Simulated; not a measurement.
# HfBrClF2 at 11 levels of theory: results, times and hardware

HfBrClF2 (SMILES [F][Hf]([F])([Cl])[Br]) has 5 atoms, and is taken here as neutral and with spin multiplicity 1. A run at the CCSD(T)/def2-TZVPP level (208 basis functions) needed 2.5 min, on 4 threads of an Intel Xeon Platinum 8259CL (Cascade Lake). Every run below took under five minutes.

Neighbour distances: Hf–Br 2.49 Å, Hf–Cl 2.33 Å, Hf–F 1.88 Å. Single points, run with an electronic-structure code. Settings: core potential. Hardware for each run: 4 threads of an Intel Xeon Platinum 8259CL (Cascade Lake).

| Method | Basis | Energy (hartree) | Correlation energy (hartree) | HOMO–LUMO gap (eV) | Dipole (D) | Wall time | Notes |
| --- | --- | --- | --- | --- | --- | --- | --- |
| LDA | def2-TZVPP (208 functions) | −3276.09587 | – | 5.31 | – | 2.0 s |  |
| revPBE-D4 | def2-TZVPP (208 functions) | −3282.19543 | – | 5.44 | – | 2.9 s |  |
| B97M-V | def2-TZVPP (208 functions) | −3281.87034 | – | 6.06 | – | 9.0 s |  |
| r²SCAN-D4 | def2-TZVPP (208 functions) | −3282.41804 | – | 5.94 | 0.03 | 5.5 s | also forces |
| HSE06-D4 | def2-TZVPP (208 functions) | −3281.85212 | – | 6.74 | – | 4.6 s |  |
| PBE0-D4 | def2-TZVPP (208 functions) | −3281.86443 | – | 7.51 | – | 3.9 s |  |
| r²SCANh-D4 | def2-TZVPP (208 functions) | −3282.38534 | – | 6.71 | – | 7.0 s |  |
| PBE-QIDH | def2-TZVPP (208 functions) | −3281.36779 | – | – | – | 7.5 s | 16 frozen orbitals |
| MP2 | def2-QZVPP (354 functions) | −3280.51592 | −1.70964 | – | – | 15 s | 16 frozen orbitals |
| RPA@PBE | def2-TZVPP (208 functions) | −3280.54943 | −1.90219 | – | – | 7.0 s | 16 frozen orbitals |
| CCSD(T) | def2-TZVPP (208 functions) | −3280.06549 | −1.33137 | – | – | 2.5 min | 16 frozen orbitals |

With matching settings and hardware, PBE-QIDH/def2-TZVPP took about 3.7 times as long as LDA/def2-TZVPP, RPA@PBE/def2-TZVPP about 3.5 times and CCSD(T)/def2-TZVPP about 75 times. No ratio to LDA/def2-TZVPP is drawn for r²SCAN-D4/def2-TZVPP or MP2/def2-QZVPP, since the runs differ in settings.

The CCSD(T)/def2-TZVPP run was launched with `dft run in.yaml --threads 4 --pin off --events-out ev --progress --plain --max-ram 10444MiB`.

Times are wall-clock times, each measured once on a shared host, where other jobs can slow it. The program was a development build of December 2026, and later builds may differ in speed. Unless noted, its times include a search for a lower state from other starts. The results hold for the settings shown, and need not be converged.
